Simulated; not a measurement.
# Timings for C5H4O: r²SCAN, CCSD(T) and more

C5H4O (SMILES C#CC=CC=O) has 10 atoms, and is taken here as neutral and with spin multiplicity 1. A run at the CCSD(T)/def2-SVP level (104 basis functions) needed 14 s, on 2 threads of an Intel Xeon at 2.7 GHz. Every run below took under a minute.

Neighbour distances: C–O 1.21 Å, C–C 1.21 to 1.47 Å, C–H 1.07 to 1.12 Å. Single points, computed with an electronic-structure code. Hardware for each run: 2 threads of an Intel Xeon at 2.7 GHz.
- MP2 (def2-TZVPP, 242 functions; 6 frozen orbitals): 11 s; energy −267.53398 hartree, correlation energy −0.99685 hartree
- CCSD(T) (def2-SVP, 104 functions; 6 frozen orbitals): 14 s; energy −267.11751 hartree, correlation energy −0.88672 hartree

No ratio is drawn from the two times, since the runs differ in settings.

Another geometry was used too. Neighbour distances: C–O 1.21 Å, C–C 1.20 to 1.46 Å, C–H 1.05 to 1.11 Å. Single point, computed with an electronic-structure code. Settings: def2-SVP (104 functions); no search from other starts. r²SCAN-D4 took 1.7 s on 2 threads of an Arm Neoverse V2. Result: energy −267.70028 hartree.

The CCSD(T)/def2-SVP run was launched with `dft run input.yaml --threads 2 --pin off --max-ram 5220MiB --events-out events.jsonl --progress --plain --runs-dir runs`.

Times are wall-clock times, each measured once on a host shared with other jobs, which makes it rough. The times of the program are those of a development build of December 2026. Unless noted, its times include a search for a lower state from other starts. Results belong to these settings; their convergence is not shown here.
